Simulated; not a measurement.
The cost of calculations on C3H6AlN

C3H6AlN (SMILES CC1=[C]([AlH2])N1) has 11 atoms, and is taken here as neutral and with spin multiplicity 1. A run at the CCSD(T)/def2-TZVPP level (250 basis functions) needed 1.8 min, on 4 threads of an Arm Neoverse V1.

Neighbour distances include: Al–C 1.90 Å, C–N 1.43 to 1.58 Å, C–C 1.30 to 1.46 Å, Al–H 1.58 Å. Single points, computed with an electronic-structure code. Each run used 4 threads of an Arm Neoverse V1.

Method     Basis                       Energy (hartree)  Correlation energy (hartree)  HOMO–LUMO gap (eV)  Dipole (D)  Wall time  Notes
PBE-D4     def2-TZVPP (250 functions)  −414.71143        –                             2.30                2.62        2.3 s      also forces
r²SCAN-D4  def2-TZVPP (250 functions)  −414.93420        –                             2.69                2.66        4.4 s      also forces
B3LYP-D4   def2-TZVPP (250 functions)  −415.10524        –                             3.78                2.51        4.2 s      also forces
PBE0-D4    def2-TZVPP (250 functions)  −414.74475        –                             4.17                –           2.6 s
ωB97X-V    def2-TZVPP (250 functions)  −414.96944        –                             8.33                –           7.5 s
B2PLYP     def2-TZVPP (250 functions)  −414.79434        –                             –                   –           5.5 s      9 frozen orbitals
MP2        def2-QZVPP (478 functions)  −414.24902        −0.82139                      –                   –           21 s       9 frozen orbitals
CCSD(T)    def2-TZVPP (250 functions)  −414.25590        −0.84326                      –                   –           1.8 min    9 frozen orbitals

On like hardware and at like settings, r²SCAN-D4/def2-TZVPP took about 1.9 times as long as PBE-D4/def2-TZVPP, and B3LYP-D4/def2-TZVPP about 1.8 times. No ratio to PBE-D4/def2-TZVPP is drawn for the other higher levels, since the runs differ in settings.

The CCSD(T)/def2-TZVPP run was launched with:
    dft run in.yaml --threads 4 --pin off --events-out ev --progress --plain --max-ram 10444MiB

Times are wall-clock times, each measured once on a host shared with other jobs, which makes it rough. The program was a development build of December 2026, and later builds may differ in speed. Unless noted, its times include a search for a lower state from other starts. Results belong to these settings; their convergence is not shown here.
